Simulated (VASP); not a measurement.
# The cost of calculations on CaLu2Pd3C3

The system is a crystal of composition CaLu2Pd3C3. A run at the r²SCAN level (9 atoms, 6×6×6 k mesh) finished in 28 min in VASP, with 1 MPI rank on an AMD EPYC (Zen 5).

Cell: 9 atoms, space group P-6m2, edges of 6.035, 6.035 and 5.655 Å, angles of 90°, 90° and 120°, 19.82 Å³ per atom. Single points with forces and stress, run with VASP 6.6.1. Settings: a 6×6×6 k mesh; no spin polarisation. Hardware for each run: 1 MPI rank on an AMD EPYC (Zen 5).

| Method | Basis | Gap (eV) | Pressure (GPa) | Largest force (eV/Å) | Wall time | Notes |
| --- | --- | --- | --- | --- | --- | --- |
| PBE | PAW (C, Ca_sv, Lu, Pd), 600 eV | none | 0.1 | 0.058 | 7.0 min | also fields on a grid |
| r²SCAN | PAW (C, Ca_sv, Lu, Pd), 660 eV | none | −1.7 | 0.560 | 28 min |  |

No ratio is drawn from the two times, since the runs differ in settings. The time of r²SCAN includes a first step with PBE, which took 8.4 min.

Each step of the r²SCAN run was launched with `mpirun -np 1 vasp_std > vasp.out`.

Times are wall-clock times, each measured once on a host shared with other jobs, which makes it rough. Results belong to these settings; their convergence is not shown here.
